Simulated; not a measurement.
How long does CCSD(T) take for Mg2H2?

Mg2H2 has 4 atoms, and is taken here as neutral and with spin multiplicity 3, which need not be its ground state. A run at the CCSD(T)/def2-TZVPP level (92 basis functions) took 4.1 s, on 4 threads of an Arm Neoverse V1, building on an earlier run.

Neighbour distances: Mg–Mg 3.04 Å, Mg–H 1.73 to 1.96 Å. Single points, run with an electronic-structure code. Settings: unrestricted; no search from other starts. Each one ran with 4 threads of an Arm Neoverse V1.

Method      Basis                      Energy (hartree)  Correlation energy (hartree)  Wall time  Notes
BLYP-D4     def2-TZVP (76 functions)   −401.27827        –                             0.70 s     started from an earlier run
PBE-D4      def2-TZVP (76 functions)   −401.01668        –                             0.60 s     started from an earlier run
r²SCAN-D4   def2-TZVP (76 functions)   −401.21649        –                             1.6 s      started from an earlier run
HF          STO-3G (20 functions)      −395.13232        –                             0.10 s
HSE06-D4    def2-TZVP (76 functions)   −401.04508        –                             0.80 s     started from an earlier run
r²SCAN0-D4  def2-TZVP (76 functions)   −401.20552        –                             1.6 s      started from an earlier run
ωB97X-V     def2-TZVP (76 functions)   −401.18842        –                             2.5 s      started from an earlier run
B2PLYP      def2-TZVP (76 functions)   −401.12501        –                             0.90 s     2 frozen orbitals; started from an earlier run
MP2         def2-TZVP (76 functions)   −400.69873        −0.38084                      0.30 s     2 frozen orbitals; started from an earlier run
RPA@PBE     def2-TZVP (76 functions)   −400.94155        −0.64407                      0.85 s     2 frozen orbitals; started from an earlier run
CCSD(T)     def2-TZVPP (92 functions)  −400.74154        −0.42298                      4.1 s      2 frozen orbitals; started from an earlier run

No ratio to PBE-D4/def2-TZVP is drawn for the higher levels, because of different settings or a start from an earlier run.

The CCSD(T)/def2-TZVPP run was launched with:
    dft run in.yaml --threads 4 --pin off --events-out ev --progress --plain --max-ram 3916MiB

Times are wall-clock times, each measured once on a host shared with other jobs, which makes it rough. The times of the program are those of a development build of December 2026. The results hold for the settings shown, and need not be converged.
